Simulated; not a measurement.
SiH4F2: results and run times by method

SiH4F2 (SMILES F.F[SiH3]) has 7 atoms, and is taken here as neutral and with spin multiplicity 1. A run at the CCSD(T)/def2-TZVPPD level (196 basis functions) needed 22 s, on 2 threads of an AMD EPYC 9R45 (Zen 5).

Neighbour distances: Si–F 1.62 Å, Si–H 1.48 Å, F–H 0.93 Å. No bond of normal length joins HF and SiH3F, which come within 1.79 Å. Single points, computed with an electronic-structure code. Each one ran with 2 threads of an AMD EPYC 9R45 (Zen 5).

Method     Basis                        Energy (hartree)  Correlation energy (hartree)  HOMO–LUMO gap (eV)  Wall time  Notes
BLYP-D4    def2-TZVPPD (196 functions)  −491.72537        –                             –                   1.1 s
PBE-D4     def2-TZVPPD (196 functions)  −491.39318        –                             –                   0.90 s
B97M-V     def2-TZVPPD (196 functions)  −491.59073        –                             –                   3.0 s
r²SCAN-D4  def2-TZVPPD (196 functions)  −491.62911        –                             –                   1.6 s
HF         STO-3G (23 functions)        −483.96698        –                             –                   0.10 s
B3LYP-D4   def2-TZVPPD (196 functions)  −491.77738        –                             –                   1.4 s
PBE0-D4    def2-TZVPPD (196 functions)  −491.42490        –                             9.48                1.4 s
ωB97M-V    def2-TZVPPD (196 functions)  −491.65845        –                             –                   3.4 s
B2PLYP     def2-TZVPPD (196 functions)  −491.51818        –                             –                   2.2 s      7 frozen orbitals
MP2        def2-QZVPPD (340 functions)  −491.03895        −0.71705                      –                   4.9 s      7 frozen orbitals
CCSD(T)    def2-TZVPPD (196 functions)  −491.00590        −0.70200                      –                   22 s       7 frozen orbitals

At the same numerical settings on the same kind of machine, ωB97M-V/def2-TZVPPD took about 3.2 times as long as BLYP-D4/def2-TZVPPD, B2PLYP/def2-TZVPPD about 2.1 times and CCSD(T)/def2-TZVPPD about 20 times. No ratio to BLYP-D4/def2-TZVPPD is drawn for MP2/def2-QZVPPD, since the runs differ in settings.

The CCSD(T)/def2-TZVPPD run was launched with:
    dft run in.yaml --threads 2 --pin off --events-out ev --progress --plain --max-ram 5222MiB

Each time is the wall time of a single run on a host shared with other jobs, which makes it rough. The times of the program are those of a development build of December 2026. Unless noted, its times include a search for a lower state from other starts. Results belong to these settings; their convergence is not shown here.
